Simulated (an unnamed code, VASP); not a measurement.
# What r²SCAN cost for Rb2MnF4

The system is a crystal of composition Rb2MnF4. A relaxation of cell and atoms at the r²SCAN level (14 atoms, 4×4×4 k mesh) needed 47 s in the unnamed code, on 4 threads of an AMD EPYC 9R45 (Zen 5), building on an earlier run.

Starting cell: 14 atoms, space group I4/mmm, edges of 7.537, 7.537 and 5.980 Å, angles of 90°, 90° and 133.3°, 17.67 Å³ per atom. Relaxation of cell and atoms, computed with the unnamed code. Further output: populations. Settings: plane waves to 500 eV with PAW; a 4×4×4 k mesh; spin-polarised; started from an earlier run. r²SCAN took 47 s on 4 threads of an AMD EPYC 9R45 (Zen 5). Result: relaxed volume 17.62 Å³/atom, gap 3.15 eV.

Another cell: 7 atoms, space group I4/mmm, edges of 7.483 Å, angles of 147.2°, 147.2° and 47.1°, 17.51 Å³ per atom. Single point with forces, stress, populations and fields on a grid, computed with VASP 6.6.1. Settings: plane waves to 520 eV with PAW (F, Mn_pv, Rb_sv); a 6×6×6 k mesh; spin-polarised; PBEsol. Result: gap 1.39 eV, pressure 0.0 GPa, largest force 0.029 eV/Å, net moment 5.00 μB.

A busy host probably lengthened the run of PBEsol.

The r²SCAN run was launched with `dft run input.yaml --threads 4 --pin off --max-ram 10240MiB --backend cpu --events-out ev --progress --plain --runs-dir out`.

Each time is the wall time of a single run on a shared host, where other jobs can slow it. The unnamed code was a development build of December 2026, and later builds may differ in speed. With spin, its times can include a search for a lower state. Gaps are read on the k mesh, which can miss the band edges. Results belong to these settings; their convergence is not shown here.
